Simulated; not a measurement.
# How long does CCSDT(Q) take for CFGa?

CFGa has 3 atoms, and is taken here as neutral and with spin multiplicity 1. A run at the CCSDT(Q)/6-31G level (47 basis functions) finished in 9.0 s, on 1 thread of an Arm Neoverse V1. Every run below took under five minutes.

Neighbour distances: Ga–C 2.00 Å, C–F 1.29 Å. The geometry need not be a minimum. Single points, computed with an electronic-structure code. Hardware for each run: 1 thread of an Arm Neoverse V1.

| Method | Basis | Energy (hartree) | Correlation energy (hartree) | Wall time | Notes |
| --- | --- | --- | --- | --- | --- |
| LDA | cc-pVDZ (55 functions) | −2058.61500 | – | 8.0 s | unrestricted |
| PBE | cc-pVDZ (55 functions) | −2062.20888 | – | 18 s | unrestricted |
| r²SCAN | cc-pVDZ (55 functions) | −2062.56149 | – | 64 s | unrestricted |
| HF | cc-pVDZ (55 functions) | −2060.40827 | – | 4.8 s | unrestricted |
| B3LYP | cc-pVDZ (55 functions) | −2062.68932 | – | 19 s | unrestricted |
| PBE0 | cc-pVDZ (55 functions) | −2062.24145 | – | 18 s | unrestricted |
| ωB97M-V | cc-pVDZ (55 functions) | −2062.49332 | – | 57 s | unrestricted |
| B2PLYP | cc-pVDZ (55 functions) | −2062.10638 | – | 15 s | 16 frozen orbitals; unrestricted |
| MP2 | def2-SVPD (81 functions) | −2060.52971 | −0.49272 | 7.0 s | 11 frozen orbitals |
| RPA@PBE | cc-pVDZ (55 functions) | −2060.89987 | −0.54273 | 31 s | 16 frozen orbitals; unrestricted |
| BCCD | cc-pVDZ (55 functions) | −2060.72900 | −0.37335 | 4.6 s | 16 frozen orbitals; unrestricted; no search from other starts |
| CCSDT(Q) | 6-31G (47 functions) | −2060.28310 | −0.27194 | 9.0 s | 16 frozen orbitals; no search from other starts |

No ratio to PBE/cc-pVDZ is drawn for the higher levels, because of different settings or searches for a lower state. ⟨S²⟩ of the unrestricted determinant reaches 1.11, against 0.00 for a pure spin state. The T1 diagnostic reaches 0.057, so coupled cluster is less dependable here than usual.

The CCSDT(Q)/6-31G run was launched with `dft run in.yaml --threads 1 --pin off --events-out ev --progress --plain --max-ram 2393MiB`.

Each time is the wall time of a single run on a shared host, where other jobs can slow it. The program was a development build of December 2026, and later builds may differ in speed. Unless noted, its times include a search for a lower state from other starts. The results hold for the settings shown, and need not be converged.
